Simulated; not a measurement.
# GeSiF2 at 2 levels of theory: results, times and hardware

GeSiF2 (SMILES [F][Ge]([F])=[Si]) has 4 atoms, and is taken here as neutral and with spin multiplicity 3, which need not be its ground state. A run at the r²SCAN-D4/def2-SVP level (78 basis functions) finished in 4.8 s, on 1 thread of an Intel Xeon Platinum 8259CL (Cascade Lake).

Neighbour distances: Ge–Si 2.65 Å, Ge–F 1.86 to 1.91 Å. Single points, computed with an electronic-structure code. Settings: unrestricted. Each one ran with 1 thread of an Intel Xeon Platinum 8259CL (Cascade Lake).
- r²SCAN-D4 (def2-SVP, 78 functions; no search from other starts): 4.8 s; energy −2565.51820 hartree
- HF (STO-3G, 37 functions): 2.6 s; energy −2533.29011 hartree

No ratio is drawn from the two times, since the runs differ in settings.

The r²SCAN-D4/def2-SVP run was launched with `dft run input.yaml --threads 1 --pin off --max-ram 2610MiB --events-out events.jsonl --progress --plain --runs-dir runs`.

Times are wall-clock times, each measured once on a shared host, where other jobs can slow it. The program was a development build of December 2026, and later builds may differ in speed. Unless noted, its times include a search for a lower state from other starts. The results hold for the settings shown, and need not be converged.
